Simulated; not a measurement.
# CHGeP at 11 levels of theory: results, times and hardware

CHGeP has 4 atoms, and is taken here as neutral and with spin multiplicity 1. A run at the CCSDT(Q)/cc-pVDZ level (64 basis functions) finished in 19 s, on 1 thread of an Arm Neoverse V2.

Neighbour distances: Ge–P 2.23 Å, C–P 1.66 Å, Ge–H 1.55 Å. Single points, computed with an electronic-structure code. Settings: cc-pVDZ (64 functions). Each one ran with 1 thread of an Arm Neoverse V2.

| Method | Energy (hartree) | Correlation energy (hartree) | Wall time | Notes |
| --- | --- | --- | --- | --- |
| PBE | −2456.33824 | – | 11 s | unrestricted |
| r²SCAN | −2456.79001 | – | 24 s | unrestricted |
| HF | −2454.35180 | – | 13 s | unrestricted |
| B3LYP | −2456.91878 | – | 4.4 s | unrestricted |
| PBE0 | −2456.40911 | – | 6.0 s | unrestricted |
| ωB97M-V | −2456.70338 | – | 21 s | unrestricted |
| B2PLYP | −2456.26605 | – | 21 s | 20 frozen orbitals; unrestricted |
| RPA@PBE | −2454.84792 | −0.55436 | 18 s | 20 frozen orbitals; unrestricted |
| MRCISD+Q(8,8) | −2454.70665 | – | 20 s | frozen core |
| CCSD(T) | −2454.70832 | −0.36723 | 3.1 s | 20 frozen orbitals |
| CCSDT(Q) | −2454.71230 | −0.37120 | 19 s | 20 frozen orbitals |

With matching settings and hardware, CCSD(T) took about 0.16 times as long as MRCISD+Q(8,8), and CCSDT(Q) about as long. A ratio under one can come from fewer iterations or a quieter host. ⟨S²⟩ of the unrestricted determinant reaches 1.05, against 0.00 for a pure spin state. CCSDT(Q) lies 3.98 millihartree below CCSD(T).

The CCSDT(Q) run was launched with `dft run in.yaml --threads 1 --pin off --events-out ev --progress --plain --max-ram 2393MiB`.

Each time is the wall time of a single run on a host shared with other jobs, which makes it rough. The times of the program are those of a development build of December 2026. Unless noted, its times include a search for a lower state from other starts. The results hold for the settings shown, and need not be converged.
